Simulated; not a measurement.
# Timings for TiH2O2Cl2: LDA, CCSD(T) and more

TiH2O2Cl2 (SMILES [OH][Ti]([OH])([Cl])[Cl]) has 7 atoms, and is taken here as neutral and with spin multiplicity 1. A run at the CCSD(T)/def2-TZVPP level (238 basis functions) finished in 4.1 min, on 4 threads of an Arm Neoverse V1.

Neighbour distances: Ti–Cl 2.20 Å, Ti–O 1.76 to 1.77 Å, O–H 0.96 Å. Single points, computed with an electronic-structure code. Hardware for each run: 4 threads of an Arm Neoverse V1.

| Method | Basis | Energy (hartree) | Correlation energy (hartree) | HOMO–LUMO gap (eV) | Dipole (D) | Wall time | Notes |
| --- | --- | --- | --- | --- | --- | --- | --- |
| LDA | def2-TZVPP (238 functions) | −1915.82135 | – | 3.87 | – | 1.6 s |  |
| BLYP-D4 | def2-TZVPP (238 functions) | −1921.91453 | – | 3.88 | – | 3.6 s |  |
| B97M-V | def2-TZVPP (238 functions) | −1921.38781 | – | 4.43 | – | 12 s |  |
| r²SCAN-D4 | def2-TZVPP (238 functions) | −1921.73480 | – | 4.35 | 3.29 | 8.0 s | also forces |
| BHLYP-D4 | def2-TZVPP (238 functions) | −1921.76295 | – | 8.58 | – | 4.8 s |  |
| HSE06-D4 | def2-TZVPP (238 functions) | −1921.18617 | – | 5.45 | – | 5.5 s |  |
| PBE0-D4 | def2-TZVPP (238 functions) | −1921.21647 | – | 6.24 | – | 4.3 s |  |
| PBE-QIDH | def2-TZVPP (238 functions) | −1920.90920 | – | – | – | 8.0 s | 17 frozen orbitals |
| MP2 | def2-QZVPP (407 functions) | −1920.09348 | −1.41125 | – | – | 18 s | 17 frozen orbitals |
| RPA@PBE | def2-TZVPP (238 functions) | −1920.53270 | −2.01710 | – | – | 7.0 s | 17 frozen orbitals |
| CCSD(T) | def2-TZVPP (238 functions) | −1920.02073 | −1.38621 | – | – | 4.1 min | 17 frozen orbitals |

With matching settings and hardware, PBE-QIDH/def2-TZVPP took about 4.9 times as long as LDA/def2-TZVPP, RPA@PBE/def2-TZVPP about 4.2 times and CCSD(T)/def2-TZVPP about 150 times. No ratio to LDA/def2-TZVPP is drawn for r²SCAN-D4/def2-TZVPP or MP2/def2-QZVPP, since the runs differ in settings.

The CCSD(T)/def2-TZVPP run was launched with `dft run in.yaml --threads 4 --pin off --events-out ev --progress --plain --max-ram 10444MiB`.

Each time is the wall time of a single run on a shared host, where other jobs can slow it. The times of the program are those of a development build of December 2026. Unless noted, its times include a search for a lower state from other starts. Results belong to these settings; their convergence is not shown here.
